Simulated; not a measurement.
# What PBE and PBE0 cost for PtTe2

PtTe2 has 3 atoms, and is taken here as neutral and with spin multiplicity 1. A run at the PBE0-D4/def2-TZVP level (140 basis functions) needed 2.7 s, on 2 threads of an Arm Neoverse V2, building on an earlier run. Every run below took under a minute.

Neighbour distances: Pt–Te 2.37 Å. Single points, computed with an electronic-structure code. Settings: def2-TZVP (140 functions); no search from other starts; core potential; started from an earlier run. Each run used 2 threads of an Arm Neoverse V2.
- PBE-D4 (also forces): 2.1 s; energy −655.50194 hartree, HOMO–LUMO gap 0.61 eV, dipole 0.71 D
- r²SCAN-D4: 4.2 s; energy −655.71474 hartree, HOMO–LUMO gap 0.74 eV
- BHLYP-D4: 5.5 s; energy −655.15295 hartree, HOMO–LUMO gap 3.28 eV
- PBE0-D4: 2.7 s; energy −655.45123 hartree, HOMO–LUMO gap 1.96 eV
- ωB97X-V: 30 s; energy −655.32338 hartree, HOMO–LUMO gap 5.30 eV

No ratio to PBE-D4 is drawn for the higher levels, since the runs differ in settings.

The PBE0-D4 run was launched with `dft run in.yaml --threads 2 --pin off --events-out ev --progress --plain --max-ram 4352MiB`.

Each time is the wall time of a single run on a host shared with other jobs, which makes it rough. The times of the program are those of a development build of December 2026. Results belong to these settings; their convergence is not shown here.
